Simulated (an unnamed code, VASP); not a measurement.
What PBE and HSE06 cost for SnS2

The system is a periodic cell of composition SnS2. A run at the HSE06 level (24 atoms, 1×1×1 k mesh) needed 5.3 min in VASP, on one NVIDIA H100 GPU and 1 MPI rank on an AMD EPYC 7R13 (Zen 3).

Cell: 24 atoms, space group P-3m1, edges of 7.301, 7.301 and 12.166 Å, angles of 90°, 90° and 120°, 23.40 Å³ per atom. Single point with forces and stress, run with VASP 6.6.1. Settings: plane waves to 400 eV with PAW (S, Sn_d); a 1×1×1 k mesh; no spin polarisation. HSE06 (PRECFOCK = Fast) took 5.3 min on one NVIDIA H100 GPU and 1 MPI rank on an AMD EPYC 7R13 (Zen 3). Result: pressure 8.2 GPa, largest force 0.518 eV/Å.

The forces show that the atoms are well away from equilibrium. The time of HSE06 includes a first step with PBE, which took 49 s. A busy host probably lengthened the run of HSE06.

Another cell: 24 atoms, space group P-3m1, edges of 7.264, 7.264 and 11.402 Å, angles of 90°, 90° and 120°, 21.71 Å³ per atom. Single point, run with the unnamed code. Settings: plane waves to 420 eV with PAW (an earlier set); a 1×1×1 shifted k mesh; no spin polarisation. PBE result: gap 2.14 eV.

Each step of the HSE06 run was launched with:
    mpirun -np 1 vasp_gam > vasp.out

Each time is the wall time of a single run on a shared host, where other jobs can slow it. Other jobs may have used the GPU too. The unnamed code was a development build of December 2026. Gaps are read on the k mesh, which can miss the band edges. The 1×1×1 mesh is coarse, and a denser one would cost more. Results belong to these settings; their convergence is not shown here.
